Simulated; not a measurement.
# Timings for Cd7S: PBE and r²SCAN

The system is a crystal of composition Cd7S. A run at the r²SCAN level (8 atoms, 6×6×6 k mesh) took 46 s, on 1 thread of an AMD EPYC (Zen 3). Every run below took under a minute.

Cell: 8 atoms, space group Fm-3m, edges of 6.300 Å, angles of 60°, 22.10 Å³ per atom. Single points with forces and stress, run with an electronic-structure code. Settings: no spin polarisation. Each one ran with 1 thread of an AMD EPYC (Zen 3).

| Method | Basis | k mesh | Gap (eV) | Pressure (GPa) | Wall time |
| --- | --- | --- | --- | --- | --- |
| PBE | PAW, 420 eV | 4×4×4 | none | 0.0 | 12 s |
| r²SCAN | PAW, 500 eV | 6×6×6 | none | −2.0 | 46 s |

No ratio is drawn from the two times, since the runs differ in settings.

The r²SCAN run was launched with `dft run input.yaml --threads 1 --pin off --max-ram 2560MiB --backend cpu --events-out ev --progress --plain --runs-dir out`.

Times are wall-clock times, each measured once on a shared host, where other jobs can slow it. The program was a development build of December 2026, and later builds may differ in speed. The results hold for the settings shown, and need not be converged.
